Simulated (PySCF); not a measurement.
RaN2H4 at 4 levels of theory: results, times and hardware

RaN2H4 has 7 atoms, and is taken here as neutral and with spin multiplicity 1. A run at the B3LYP level (88 basis functions) needed 2.7 s in PySCF, on 2 threads of an Intel Xeon 6975P-C (Granite Rapids), building on an earlier run.

Neighbour distances: Ra–N 2.51 Å, N–H 1.03 Å. Single points with forces, run with PySCF 2.14.0. Settings: Ra CRENBL with ECP78, N def2-SVP, H def2-SVP (88 functions); density fitting; started from an earlier run. Each run used 2 threads of an Intel Xeon 6975P-C (Granite Rapids).

Method  Energy (hartree)  HOMO–LUMO gap (eV)  Dipole (D)  Wall time
PBE     −135.79437        1.67                5.45        2.7 s
r²SCAN  −135.86369        2.31                5.90        3.9 s
B3LYP   −135.92618        2.91                5.92        2.7 s
ωB97X   −135.87794        7.09                6.46        3.1 s

No ratio to PBE is drawn for r²SCAN, B3LYP or ωB97X, because of a start from an earlier run.

The B3LYP run was launched with:
    OMP_NUM_THREADS=2 python run.py

Each time is the wall time of a single run on a host shared with other jobs, which makes it rough. The results hold for the settings shown, and need not be converged.
